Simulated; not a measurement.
The cost of calculations on C4H12O4Ti

C4H12O4Ti has 21 atoms, and is taken here as neutral and with spin multiplicity 1. A run at the ωB97M-V/def2-TZVPP level (480 basis functions) took 9.9 s, on one NVIDIA H100 GPU and 4 threads of an AMD EPYC 7R13 (Zen 3). Every run below took under a minute.

Neighbour distances: Ti–O 1.73 to 1.74 Å, Ti–C 2.78 Å, C–O 1.39 Å, C–H 1.10 to 1.11 Å. Single point with forces, computed with an electronic-structure code. Settings: def2-TZVPP (480 functions). ωB97M-V took 9.9 s on one NVIDIA H100 GPU and 4 threads of an AMD EPYC 7R13 (Zen 3). Result: energy −1310.11264 hartree, dipole 1.55 D.

Neighbour distances at the start: Ti–O 1.87 to 1.98 Å, Ti–C 2.66 to 2.72 Å, C–O 1.38 to 1.41 Å, C–H 1.05 to 1.14 Å. Geometry optimisation, computed with an electronic-structure code. Settings: def2-SVP (203 functions). PBE-D4 took 25 s on one NVIDIA H100 GPU and 4 threads of an AMD EPYC 7R13 (Zen 3). Result: energy −1309.01374 hartree.

Each time is the wall time of a single run on a shared host, where other jobs can slow it. Other jobs may have used the GPU too. The times of the program are those of a development build of December 2026. Unless noted, its times include a search for a lower state from other starts. Results belong to these settings; their convergence is not shown here.
